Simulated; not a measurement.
# Timings for Ba8CaZr7O24: PBEsol and HSE06

The system is a supercell of composition Ba8CaZr7O24 with a charge of −1 per cell. A run at the HSE06 level (40 atoms, 1×1×1 shifted k mesh) finished in 17 s, on one NVIDIA GB200 GPU and 8 threads of an Arm Neoverse V2. Every run below took under a minute.

Cell: 40 atoms, edges of 8.362 Å, angles of 90°, 14.62 Å³ per atom. Single point with forces, populations and analysis of states, computed with an electronic-structure code. Settings: plane waves to 420 eV with PAW; a 1×1×1 shifted k mesh; spin-polarised; symmetry off. HSE06 took 17 s on one NVIDIA GB200 GPU and 8 threads of an Arm Neoverse V2. Result: gap 0.58 eV, largest force 0.699 eV/Å, net moment 1.00 μB.

At one k point in this cell, the results of HSE06 may be off. The forces show that the atoms are well away from equilibrium.

Starting cell: 40 atoms, edges of 8.362 Å, angles of 90°, 14.62 Å³ per atom. Its atoms' positions may differ from those above. Relaxation of the atoms, computed with an electronic-structure code. Further output: populations. Settings: plane waves to 420 eV with PAW; a 1×1×1 shifted k mesh; spin-polarised; symmetry off. PBEsol took 11 s on one NVIDIA GB200 GPU and 8 threads of an Arm Neoverse V2. Result: gap 0.07 eV, net moment 1.00 μB.

The HSE06 run was launched with `dft run in.yaml --threads 8 --pin off --max-ram 118750MiB --runs-dir r --events-out ev --progress --plain --backend cuda --devices 0, --max-vram 170GiB`.

Times are wall-clock times, each measured once on a shared host, where other jobs can slow it. Other jobs may have used the GPU too. The times of the program are those of a development build of December 2026. With spin, its times can include a search for a lower state. Gaps lie between the cell's highest filled and lowest empty level on the k mesh. The 1×1×1 mesh is coarse, and a denser one would cost more. The results hold for the settings shown, and need not be converged.
